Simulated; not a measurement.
# C48H24ClMnN8: results and run times by method

C48H24ClMnN8 has 82 atoms, and is taken here as neutral and with spin multiplicity 3, which need not be its ground state. A run at the MP2/def2-SVP level (953 basis functions) took 43 s, on one NVIDIA H100 GPU and 11 threads of an AMD EPYC 7R13 (Zen 3), building on an earlier run. Every run below took under five minutes.

Neighbour distances include: Mn–Cl 2.16 Å, Mn–N 1.96 to 1.97 Å, C–N 1.32 to 1.39 Å, C–C 1.39 to 1.46 Å. Single points, run with an electronic-structure code. Settings: unrestricted; no search from other starts. Each run used one NVIDIA H100 GPU and 11 threads of an AMD EPYC 7R13 (Zen 3).

| Method | Basis | Energy (hartree) | Correlation energy (hartree) | Wall time | Notes |
| --- | --- | --- | --- | --- | --- |
| PBE-D4 | def2-TZVP (1962 functions) | −3890.86334 | – | 31 s | density fitting; started from an earlier run |
| revPBE-D4 | def2-TZVP (1962 functions) | −3893.55414 | – | 30 s | density fitting; started from an earlier run |
| r²SCAN-D4 | def2-TZVP (1962 functions) | −3892.66348 | – | 35 s | density fitting; started from an earlier run |
| HF | STO-3G (331 functions) | −3832.12067 | – | 10 s |  |
| PBE0-D4 | def2-TZVP (1962 functions) | −3890.96913 | – | 66 s | density fitting; started from an earlier run |
| MP2 | def2-SVP (953 functions) | −3882.20765 | −7.38918 | 43 s | 66 frozen orbitals; started from an earlier run |

No ratio to PBE-D4/def2-TZVP is drawn for r²SCAN-D4/def2-TZVP, PBE0-D4/def2-TZVP or MP2/def2-SVP, because of different settings or a start from an earlier run. ⟨S²⟩ of the unrestricted determinant reaches 12.24, against 2.00 for a pure spin state.

The MP2/def2-SVP run was launched with `dft run in.yaml --threads 11 --pin off --events-out ev --progress --plain --max-ram 110592MiB --backend cuda --devices 0, --max-vram 75GiB`.

Each time is the wall time of a single run on a host shared with other jobs, which makes it rough. The times of the program are those of a development build of December 2026. Results belong to these settings; their convergence is not shown here.
